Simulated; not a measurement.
# Timings for CHFOSe: HF and r²SCAN

CHFOSe (SMILES FC=[O+][Se-]) has 5 atoms, and is taken here as neutral and with spin multiplicity 1. A run at the r²SCAN-D4/def2-SVP level (79 basis functions) took 1.8 s, on 1 thread of an Arm Neoverse V1. Every run below took under ten seconds.

Neighbour distances: Se–O 1.84 Å, C–F 1.33 Å, C–O 1.24 Å, C–H 1.08 Å. Single points, computed with an electronic-structure code. Hardware for each run: 1 thread of an Arm Neoverse V1.

| Method | Basis | Energy (hartree) | Wall time | Notes |
| --- | --- | --- | --- | --- |
| r²SCAN-D4 | def2-SVP (79 functions) | −2614.67936 | 1.8 s | no search from other starts |
| HF | STO-3G (34 functions) | −2583.31750 | 0.22 s |  |

No ratio is drawn from the two times, since the runs differ in settings.

The r²SCAN-D4/def2-SVP run was launched with `dft run input.yaml --threads 1 --pin off --max-ram 2610MiB --events-out events.jsonl --progress --plain --runs-dir runs`.

Each time is the wall time of a single run on a host shared with other jobs, which makes it rough. The program was a development build of December 2026, and later builds may differ in speed. Unless noted, its times include a search for a lower state from other starts. Results belong to these settings; their convergence is not shown here.
